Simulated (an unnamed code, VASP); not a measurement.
How long does r²SCAN take for NaScSe2?

The system is a crystal of composition NaScSe2. A run at the r²SCAN level (8 atoms, 6×6×2 k mesh) needed 17 s in the unnamed code, on 2 threads of an Arm Neoverse V2.

Cell: 8 atoms, space group P4/nmm, edges of 3.993, 3.993 and 11.591 Å, angles of 90°, 23.10 Å³ per atom. Single points with forces, stress and bands on a path, run with the unnamed code. Settings: a 6×6×2 k mesh; no spin polarisation. Hardware for each run: 2 threads of an Arm Neoverse V2.

Method  Basis        Gap (eV)  Pressure (GPa)  Largest force (eV/Å)  Wall time
PBE     PAW, 420 eV  0.18      0.9             0.075                 8.0 s
r²SCAN  PAW, 500 eV  0.41      0.0             0.001                 17 s

No ratio is drawn from the two times, since the runs differ in settings.

Starting cell: 8 atoms, space group P4/nmm, edges of 3.945, 3.945 and 11.543 Å, angles of 90°, 22.46 Å³ per atom. Relaxation of cell and atoms, computed with VASP 6.6.1. Settings: plane waves to 600 eV with PAW (Na_pv, Sc_sv, Se); a 6×6×2 k mesh; no spin polarisation; r²SCAN+rVV10. Result: relaxed volume 22.79 Å³/atom, gap 0.33 eV.

The r²SCAN run was launched with:
    dft run input.yaml --threads 2 --pin off --max-ram 3686MiB --backend cpu --events-out ev --progress --plain --runs-dir out

Times are wall-clock times, each measured once on a shared host, where other jobs can slow it. The times of the unnamed code are those of a development build of December 2026. Gaps are read on the k mesh, which can miss the band edges. Results belong to these settings; their convergence is not shown here.
